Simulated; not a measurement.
# The cost of calculations on C14H12O2Os

C14H12O2Os has 29 atoms, and is taken here as neutral and with spin multiplicity 1. A run at the CCSD(T)/def2-SVP level (316 basis functions) needed 36 s, on one NVIDIA H100 GPU and 2 threads of an AMD EPYC 7R13 (Zen 3), building on an earlier run. Every run below took under a minute.

Neighbour distances: Os–C 1.87 to 2.33 Å, C–O 1.17 Å, C–C 1.40 to 1.50 Å, C–H 1.10 to 1.11 Å. Single points, computed with an electronic-structure code. Settings: no search from other starts; core potential; started from an earlier run. Each one ran with one NVIDIA H100 GPU and 2 threads of an AMD EPYC 7R13 (Zen 3).
- PBE-D4 (def2-SVP, 316 functions): 15 s; energy −780.70530 hartree, HOMO–LUMO gap 3.57 eV
- r²SCAN-D4 (def2-TZVP, 608 functions; density fitting): 15 s; energy −781.90754 hartree, HOMO–LUMO gap 3.87 eV
- PBE0-D4 (def2-SVP, 316 functions): 14 s; energy −780.67169 hartree, HOMO–LUMO gap 5.47 eV
- MP2 (def2-TZVP, 608 functions; 16 frozen orbitals): 14 s; energy −780.24147 hartree, correlation energy −3.22238 hartree
- CCSD(T) (def2-SVP, 316 functions; 16 frozen orbitals): 36 s; energy −779.04823 hartree, correlation energy −2.81999 hartree

No ratio to PBE-D4/def2-SVP is drawn for the higher levels, because of different settings or a start from an earlier run.

The CCSD(T)/def2-SVP run was launched with `dft run in.yaml --threads 2 --pin off --events-out ev --progress --plain --max-ram 32768MiB --backend cuda --devices 0, --max-vram 18GiB`.

Each time is the wall time of a single run on a host shared with other jobs, which makes it rough. Other jobs may have used the GPU too. The times of the program are those of a development build of December 2026. The results hold for the settings shown, and need not be converged.
